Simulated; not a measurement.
# Mo18NHS35: results and run times by method

The system is a supercell of composition Mo18NHS35. A run at the HSE06 level (55 atoms, 1×1×1 shifted k mesh) finished in 16 s, on one NVIDIA H100 GPU and 2 threads of an AMD EPYC 7R13 (Zen 3), building on an earlier run. Every run below took under a minute.

Cell: 55 atoms, edges of 9.367, 9.367 and 12.083 Å, angles of 90°, 90° and 120°, 16.69 Å³ per atom. Single points with forces, computed with an electronic-structure code. Settings: a 1×1×1 shifted k mesh; no spin polarisation. Hardware for each run: one NVIDIA H100 GPU and 2 threads of an AMD EPYC 7R13 (Zen 3).
- PBE (plane waves to 550 eV with PAW (an earlier set)): 4.0 s; gap 1.65 eV, largest force 0.024 eV/Å
- r²SCAN (plane waves to 500 eV with PAW (an earlier set)): 3.4 s; gap 1.78 eV, largest force 0.290 eV/Å
- HSE06 (plane waves to 420 eV with PAW (an earlier set); started from an earlier run; also populations and analysis of states): 16 s; gap 2.30 eV, largest force 0.602 eV/Å

No ratio to PBE is drawn for r²SCAN or HSE06, since the runs differ in settings.

Times are wall-clock times, each measured once on a host shared with other jobs, which makes it rough. Other jobs may have used the GPU too. The times of the program are those of a development build of December 2026. Gaps lie between the cell's highest filled and lowest empty level on the k mesh. The 1×1×1 mesh is coarse, and a denser one would cost more. Results belong to these settings; their convergence is not shown here.
